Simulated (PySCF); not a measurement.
Timings for C2H6F3GeOP: HSE06, PBE0 and more

C2H6F3GeOP (SMILES FC(F)(F)O[CH2][GeH2][PH2]) has 14 atoms, and is taken here as neutral and with spin multiplicity 1. An NMR calculation at the PBE0/pcSseg-1 level (197 basis functions) needed 23 s in PySCF, on 1 thread of an Intel Xeon 6975P-C (Granite Rapids).

Neighbour distances include: Ge–P 2.31 Å, Ge–C 2.00 Å, C–F 1.32 to 1.36 Å, C–O 1.30 to 1.44 Å. NMR calculations, computed with PySCF 2.14.0 (with in-house routines). Settings: density fitting.

Method  Basis                        Mean C shielding (ppm)  Mean H shielding (ppm)  HOMO–LUMO gap (eV)  Wall time  Hardware                                       Notes
B97-2   aug-cc-pVDZ (255 functions)  102.9                   28.57                   7.24                93 s       1 thread, Arm Neoverse N1
HSE06   6-31G (106 functions)        106.8                   29.70                   7.12                63 s       1 thread, Arm Neoverse N1
PBE0    pcSseg-1 (197 functions)     89.9                    28.34                   8.05                23 s       1 thread, Intel Xeon 6975P-C (Granite Rapids)  also field gradients

No ratio to B97-2/aug-cc-pVDZ is drawn for HSE06/6-31G or PBE0/pcSseg-1, since the runs differ in hardware or settings.

Times are wall-clock times, each measured once on a shared host, where other jobs can slow it. The results hold for the settings shown, and need not be converged.
